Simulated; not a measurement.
# Timings for AlPH3O: r²SCAN, CCSD(T) and more

AlPH3O (SMILES [OH][AlH][PH]) has 6 atoms, and is taken here as neutral and with spin multiplicity 2. A run at the CCSD(T)/def2-SVP level (65 basis functions) needed 4.5 s, on 1 thread of an Arm Neoverse V2. Every run below took under a minute.

Neighbour distances include: Al–P 2.33 Å, Al–O 1.71 Å, P–H 1.43 Å, Al–H 1.59 Å. Single points, computed with an electronic-structure code. Settings: unrestricted. Each one ran with 1 thread of an Arm Neoverse V2.
- PBE0 (def2-TZVPD, 153 functions; also forces): 11 s; energy −660.56003 hartree, dipole 1.62 D
- MP2 (def2-TZVPP, 157 functions; 11 frozen orbitals): 5.4 s; energy −659.81155 hartree, correlation energy −0.44721 hartree
- CCSD(T) (def2-SVP, 65 functions; 11 frozen orbitals): 4.5 s; energy −659.45175 hartree, correlation energy −0.39070 hartree

No ratio to PBE0/def2-TZVPD is drawn for MP2/def2-TZVPP or CCSD(T)/def2-SVP, since the runs differ in settings.

Another geometry was used too. Neighbour distances include: Al–P 2.31 Å, Al–O 1.65 Å, P–H 1.41 Å, Al–H 1.54 Å. Single point, computed with an electronic-structure code. Settings: def2-SVP (65 functions); unrestricted; no search from other starts. r²SCAN-D4 took 2.9 s on 1 thread of an Arm Neoverse V2. Result: energy −660.48992 hartree.

The CCSD(T)/def2-SVP run was launched with `dft run input.yaml --threads 1 --pin off --max-ram 2610MiB --events-out events.jsonl --progress --plain --runs-dir runs`.

Each time is the wall time of a single run on a shared host, where other jobs can slow it. The times of the program are those of a development build of December 2026. Unless noted, its times include a search for a lower state from other starts. Results belong to these settings; their convergence is not shown here.
